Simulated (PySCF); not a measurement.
# The cost of calculations on C8H7FN2O3

C8H7FN2O3 (SMILES CC(=O)Nc1cc([N+](=O)[O-])ccc1F) has 21 atoms, and is taken here as neutral and with spin multiplicity 1. An NMR calculation at the B3LYP/pcSseg-1 level (273 basis functions) finished in 97 s in PySCF, on 1 thread of an Intel Xeon at 2.3 GHz. Every run below took under five minutes.

Neighbour distances include: N–O 1.21 Å, C–F 1.35 Å, C–O 1.20 Å, C–N 1.38 to 1.45 Å. NMR calculations, computed with PySCF 2.14.0 (with in-house routines). Settings: pcSseg-1 (273 functions); density fitting. Each run used 1 thread of an Intel Xeon at 2.3 GHz.
- PBE: 2.6 min; mean C shielding 58.7 ppm, mean H shielding 26.00 ppm, HOMO–LUMO gap 2.99 eV
- B3LYP: 97 s; mean C shielding 54.8 ppm, mean H shielding 26.16 ppm, HOMO–LUMO gap 4.44 eV
- PBE0: 94 s; mean C shielding 60.7 ppm, mean H shielding 25.97 ppm, HOMO–LUMO gap 4.85 eV

At the same numerical settings on the same kind of machine, PBE0 took about 0.61 times as long as PBE. A ratio under one can come from fewer iterations or a quieter host.

Times are wall-clock times, each measured once on a host shared with other jobs, which makes it rough. The results hold for the settings shown, and need not be converged.
